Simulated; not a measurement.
# C6H9NS: results and run times by method

C6H9NS (SMILES NC1CC=CC=C1S) has 17 atoms, and is taken here as neutral and with spin multiplicity 1. A run at the CCSD(T)/def2-SVP level (161 basis functions) finished in 2.6 min, on 2 threads of an Intel Xeon at 2.5 GHz (Skylake/Cascade Lake). Every run below took under five minutes.

Neighbour distances include: C–S 1.76 Å, C–N 1.45 Å, C–C 1.35 to 1.53 Å, S–H 1.35 Å. Single points, run with an electronic-structure code. Each one ran with 2 threads of an Intel Xeon at 2.5 GHz (Skylake/Cascade Lake).
- MP2 (def2-TZVPP, 385 functions; 12 frozen orbitals): 70 s; energy −685.87130 hartree, correlation energy −1.36526 hartree
- CCSD(T) (def2-SVP, 161 functions; 12 frozen orbitals): 2.6 min; energy −685.27512 hartree, correlation energy −1.22412 hartree

No ratio is drawn from the two times, since the runs differ in settings.

Another geometry was used too. Neighbour distances include: C–S 1.77 Å, C–N 1.46 Å, C–C 1.33 to 1.53 Å, S–H 1.33 Å. Single point, computed with an electronic-structure code. Settings: def2-SVP (161 functions); no search from other starts. r²SCAN-D4 took 8.4 s on 2 threads of an Intel Xeon at 2.5 GHz (Skylake/Cascade Lake). Result: energy −686.43378 hartree, HOMO–LUMO gap 3.40 eV.

The CCSD(T)/def2-SVP run was launched with `dft run input.yaml --threads 2 --pin off --max-ram 5220MiB --events-out events.jsonl --progress --plain --runs-dir runs`.

Each time is the wall time of a single run on a host shared with other jobs, which makes it rough. The times of the program are those of a development build of December 2026. Unless noted, its times include a search for a lower state from other starts. The results hold for the settings shown, and need not be converged.
